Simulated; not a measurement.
# Timings for C3H2Al: HF and r²SCAN

C3H2Al (SMILES [CH]=C=[C-][AlH+]) has 6 atoms, and is taken here as neutral and with spin multiplicity 2. A run at the r²SCAN-D4/def2-SVP level (70 basis functions) needed 6.0 s, on 1 thread of an Arm Neoverse V1.

Neighbour distances: Al–C 1.88 Å, C–C 1.23 to 1.35 Å, Al–H 1.60 Å, C–H 1.05 Å. Single points, run with an electronic-structure code. Settings: unrestricted. Each one ran with 1 thread of an Arm Neoverse V1.
- r²SCAN-D4 (def2-SVP, 70 functions; no search from other starts): 6.0 s; energy −357.47259 hartree
- HF (STO-3G, 26 functions): 0.67 s; energy −352.11608 hartree

No cost ratio is given, since the runs differ in settings. ⟨S²⟩ of the unrestricted determinant reaches 1.39, against 0.75 for a pure spin state.

The r²SCAN-D4/def2-SVP run was launched with `dft run input.yaml --threads 1 --pin off --max-ram 2610MiB --events-out events.jsonl --progress --plain --runs-dir runs`.

Each time is the wall time of a single run on a shared host, where other jobs can slow it. The program was a development build of December 2026, and later builds may differ in speed. Unless noted, its times include a search for a lower state from other starts. Results belong to these settings; their convergence is not shown here.
